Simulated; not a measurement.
# What PBE and HSE06 cost for PdS2

The system is a crystal of composition PdS2. A run at the HSE06 level (6 atoms, 2×2×4 k mesh) finished in 17 s, on 4 threads of an Arm Neoverse V1.

Cell: 6 atoms, space group P4_2/mnm, edges of 5.421, 5.421 and 3.800 Å, angles of 90°, 18.61 Å³ per atom. Single points with forces and stress, run with an electronic-structure code. Settings: plane waves to 420 eV with PAW; no spin polarisation. Each one ran with 4 threads of an Arm Neoverse V1.
- PBE (4×4×4 mesh): 1.4 s; no gap, pressure 1.5 GPa, largest force 0.068 eV/Å
- HSE06 (2×2×4 mesh): 17 s; no gap, pressure −2.7 GPa, largest force 0.236 eV/Å

No cost ratio is given, since the runs differ in settings.

The HSE06 run was launched with `dft run input.yaml --threads 4 --pin off --max-ram 4608MiB --backend cpu --events-out ev --progress --plain --runs-dir out`.

Times are wall-clock times, each measured once on a host shared with other jobs, which makes it rough. The times of the program are those of a development build of December 2026. The 2×2×4 mesh is coarse, and a denser one would cost more. The results hold for the settings shown, and need not be converged.
